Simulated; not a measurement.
# The cost of calculations on Ta3Au2AsO13

The system is a periodic cell of composition Ta3Au2AsO13. A run at the r²SCAN level (19 atoms, 6×6×4 k mesh) needed 94 s, on 3 threads of an Intel Xeon 6975P-C (Granite Rapids). Every run below took under five minutes.

Cell: 19 atoms, space group P1, edges of 5.724, 6.389 and 8.473 Å, angles of 80.9°, 88.2° and 78.3°, 15.77 Å³ per atom. Single points with forces and stress, run with an electronic-structure code. Settings: no spin polarisation.

| Method | Basis | k mesh | Gap (eV) | Pressure (GPa) | Largest force (eV/Å) | Wall time | Hardware |
| --- | --- | --- | --- | --- | --- | --- | --- |
| PBE | PAW, 420 eV | 4×4×2 | 1.28 | 0.0 | 0.011 | 8.3 s | 5 threads, Intel Xeon 6975P-C (Granite Rapids) |
| r²SCAN | PAW, 500 eV | 6×6×4 | 1.53 | −4.7 | 0.645 | 94 s | 3 threads, Intel Xeon 6975P-C (Granite Rapids) |

No ratio is drawn from the two times, since the runs differ in hardware and settings.

The r²SCAN run was launched with `dft run input.yaml --threads 3 --pin off --max-ram 10752MiB --backend cpu --events-out ev --progress --plain --runs-dir out`.

Times are wall-clock times, each measured once on a host shared with other jobs, which makes it rough. The program was a development build of December 2026, and later builds may differ in speed. Gaps are read on the k mesh, which can miss the band edges. The results hold for the settings shown, and need not be converged.
